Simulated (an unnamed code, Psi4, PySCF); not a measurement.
# C3H8S: results and run times by method

C3H8S (SMILES CCSC) has 12 atoms, and is taken here as neutral and with spin multiplicity 1. A run at the CCSD(T)/def2-TZVPP level (247 basis functions) finished in 49 s in the unnamed code, on 4 threads of an Intel Xeon Platinum 8175M (Skylake). Every run below took under five minutes.

Neighbour distances: C–S 1.80 Å, C–C 1.52 Å, C–H 1.09 Å. Single points, run with the unnamed code. Each one ran with 4 threads of an Intel Xeon Platinum 8175M (Skylake).

| Method | Basis | Energy (hartree) | Correlation energy (hartree) | HOMO–LUMO gap (eV) | Dipole (D) | Wall time | Notes |
| --- | --- | --- | --- | --- | --- | --- | --- |
| LDA | def2-TZVPP (247 functions) | −514.86430 | – | 5.06 | – | 1.0 s |  |
| revPBE-D4 | def2-TZVPP (247 functions) | −517.30083 | – | 5.17 | – | 1.4 s |  |
| B97M-V | def2-TZVPP (247 functions) | −517.28500 | – | 5.71 | – | 4.7 s |  |
| r²SCAN-D4 | def2-TZVPP (247 functions) | −517.28026 | – | 5.75 | 1.65 | 3.0 s | also forces |
| HSE06-D4 | def2-TZVPP (247 functions) | −517.08648 | – | 6.53 | – | 2.3 s |  |
| PBE0-D4 | def2-TZVPP (247 functions) | −517.10226 | – | 7.31 | – | 6.0 s |  |
| ωB97X-V | def2-TZVPP (247 functions) | −517.29046 | – | 11.68 | – | 5.0 s |  |
| B2PLYP | def2-TZVPP (247 functions) | −517.13706 | – | – | – | 4.0 s | 8 frozen orbitals |
| MP2 | def2-QZVPP (481 functions) | −516.62742 | −0.76280 | – | – | 17 s | 8 frozen orbitals |
| RPA@PBE | def2-TZVPP (247 functions) | −517.02316 | −1.21755 | – | – | 3.2 s | 8 frozen orbitals |
| CCSD(T) | def2-TZVPP (247 functions) | −516.64442 | −0.79708 | – | – | 49 s | 8 frozen orbitals |

At the same numerical settings on the same kind of machine, B2PLYP/def2-TZVPP took about 4.0 times as long as LDA/def2-TZVPP, RPA@PBE/def2-TZVPP about 3.2 times and CCSD(T)/def2-TZVPP about 49 times. No ratio to LDA/def2-TZVPP is drawn for r²SCAN-D4/def2-TZVPP, PBE0-D4/def2-TZVPP or MP2/def2-QZVPP, because of different settings or possibly different loads on the hosts.

Neighbour distances: C–S 1.80 Å, C–C 1.52 Å, C–H 1.09 Å. Single points, run with Psi4 1.11. Settings: 6-31G* (76 functions).

| Method | Energy (hartree) | Correlation energy (hartree) | HOMO–LUMO gap (eV) | Dipole (D) | Notes |
| --- | --- | --- | --- | --- | --- |
| PBE | −516.95041 | – | 5.47 | 1.75 | also forces |
| r²SCAN | −517.19127 | – | 6.01 | 1.81 |  |
| HF | −515.76696 | – | 14.47 | 1.80 | also forces |
| PBE0 | −517.01397 | – | 7.77 | 1.78 | also forces |
| B2PLYP | −516.99174 | – | – | – | 8 frozen orbitals; density fitting for correlation |
| MP2 | −516.28099 | −0.51403 | – | – | 8 frozen orbitals |
| MP3 | −516.32672 | −0.55977 | – | – | 8 frozen orbitals |
| CCSD | −516.33648 | −0.56952 | – | – | 8 frozen orbitals |

MP2 gives 90 % of the correlation energy of CCSD.

Another geometry was used too. Neighbour distances: C–S 1.82 to 1.83 Å, C–C 1.52 Å, C–H 1.08 to 1.09 Å. NMR calculations, computed with PySCF 2.14.0 (with in-house routines). Settings: density fitting. Each run used 1 thread of an Arm Neoverse V1.

| Method | Basis | Mean C shielding (ppm) | Mean H shielding (ppm) | HOMO–LUMO gap (eV) | Notes |
| --- | --- | --- | --- | --- | --- |
| BP86 | IGLO-III (229 functions) | 156.0 | 29.77 | 5.01 |  |
| PBE0 | def2-TZVPP (247 functions) | 165.3 | 29.78 | 7.25 | also field gradients and fields on a grid |

The CCSD(T)/def2-TZVPP run was launched with `dft run in.yaml --threads 4 --pin off --events-out ev --progress --plain --max-ram 10444MiB`.

Times are wall-clock times, each measured once on a shared host, where other jobs can slow it. The times of the unnamed code are those of a development build of December 2026. Unless noted, its times include a search for a lower state from other starts. The results hold for the settings shown, and need not be converged.
